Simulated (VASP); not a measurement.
# Hf5Ta at 2 levels of theory: results, times and hardware

The system is a slab of composition Hf5Ta. A run at the r²SCAN level (6 atoms, 10×7×1 k mesh) took 32 min in VASP, with 1 MPI rank on an AMD EPYC (Zen 5).

Cell: 6 atoms, edges of 3.198, 5.049 and 22.462 Å, angles of 90°. Single point with forces, stress and fields on a grid, computed with VASP 6.6.1. Settings: plane waves to 440 eV with PAW (Hf_pv, Ta_pv); a 10×7×1 k mesh; no spin polarisation. r²SCAN took 32 min with 1 MPI rank on an AMD EPYC (Zen 5). Result: no gap, largest force 0.988 eV/Å.

The forces show that the atoms are well away from equilibrium. The time of r²SCAN includes a first step with PBE, which took 8.4 min.

Another structure of this composition: 6 atoms, edges of 3.119, 4.942 and 22.303 Å, angles of 90°. Single point with forces and stress, computed with VASP 6.6.1. Settings: plane waves to 400 eV with PAW (Hf_pv, Ta_pv); a 12×8×1 k mesh; no spin polarisation. LDA took 11 min with 1 MPI rank on an AMD EPYC (Zen 5). Result: no gap, largest force 0.904 eV/Å.

The forces show that the atoms are well away from equilibrium.

Each step of the r²SCAN run was launched with `mpirun -np 1 vasp_std > vasp.out`.

Times are wall-clock times, each measured once on a shared host, where other jobs can slow it. Results belong to these settings; their convergence is not shown here.
